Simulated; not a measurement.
# AuAg3S2: results and run times by method

The system is a crystal of composition AuAg3S2. A relaxation of cell and atoms at the r²SCAN+rVV10 level (6 atoms, 6×6×4 k mesh) needed 95 s, on 2 threads of an Arm Neoverse V1. Every run below took under ten minutes.

Starting cell: 6 atoms, space group P-3m1, edges of 4.554, 4.554 and 5.615 Å, angles of 90°, 90° and 120°, 16.81 Å³ per atom. Relaxation of cell and atoms, computed with an electronic-structure code. Settings: plane waves to 500 eV with PAW; a 6×6×4 k mesh; no spin polarisation. r²SCAN+rVV10 took 95 s on 2 threads of an Arm Neoverse V1. Result: relaxed volume 17.35 Å³/atom, no gap.

Starting cell: 6 atoms, space group P1, edges of 4.621, 4.554 and 5.733 Å, angles of 90.1°, 90.7° and 120.4°, 17.34 Å³ per atom. Relaxation of cell and atoms, run with an electronic-structure code. Further output: fields on a grid. Settings: plane waves to 420 eV with PAW; a 6×6×4 k mesh; no spin polarisation. PBEsol took 9.0 min on 2 threads of an Arm Neoverse V1. Result: relaxed volume 19.19 Å³/atom, gap 0.10 eV.

The r²SCAN+rVV10 run was launched with `dft run input.yaml --threads 2 --pin off --max-ram 2211MiB --backend cpu --events-out ev --progress --plain --runs-dir out`.

Each time is the wall time of a single run on a shared host, where other jobs can slow it. The program was a development build of December 2026, and later builds may differ in speed. Gaps are read on the k mesh, which can miss the band edges. Results belong to these settings; their convergence is not shown here.
